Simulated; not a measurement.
# What PBE and B3LYP cost for C4H8N2O

C4H8N2O (SMILES Cn1ccnc1.O) has 15 atoms, and is taken here as neutral and with spin multiplicity 1. A geometry optimisation at the B3LYP-D4/def2-TZVP level (265 basis functions) took 41 s, on 4 threads of an AMD EPYC 9R45 (Zen 5). Every run below took under a minute.

Neighbour distances at the start: C–N 1.33 to 1.45 Å, C–C 1.39 Å, O–H 0.98 to 0.99 Å, C–H 1.10 to 1.11 Å. No bond of normal length joins C4H6N2 and H2O, which come within 1.92 Å. Geometry optimisations, computed with an electronic-structure code.
- PBE-D4 (def2-SVP, 138 functions): 16 s on 4 threads of an Intel Xeon Platinum 8259CL (Cascade Lake); energy −341.31224 hartree, dipole 5.14 D
- r²SCAN-D4 (def2-TZVP, 265 functions): 35 s on 4 threads of an AMD EPYC 9R45 (Zen 5); energy −341.91030 hartree, dipole 5.24 D
- HF (6-31G*, 121 functions): 27 s on 4 threads of an Intel Xeon Platinum 8259CL (Cascade Lake); energy −339.86863 hartree, dipole 5.03 D
- B3LYP-D4 (def2-TZVP, 265 functions): 41 s on 4 threads of an AMD EPYC 9R45 (Zen 5); energy −342.12396 hartree, dipole 5.66 D
- PBE0-D4 (def2-TZVP, 265 functions): 58 s on 4 threads of an Intel Xeon Platinum 8488C (Sapphire Rapids); energy −341.71552 hartree, dipole 5.60 D

No ratio to PBE-D4/def2-SVP is drawn for r²SCAN-D4/def2-TZVP, B3LYP-D4/def2-TZVP or PBE0-D4/def2-TZVP, since the runs differ in hardware and settings.

The B3LYP-D4/def2-TZVP run was launched with `dft run input.yaml --threads 4 --pin off --max-ram 10240MiB --backend cpu --events-out ev --progress --plain --runs-dir out`.

Times are wall-clock times, each measured once on a shared host, where other jobs can slow it. The times of the program are those of a development build of December 2026. Unless noted, its times include a search for a lower state from other starts. The results hold for the settings shown, and need not be converged.
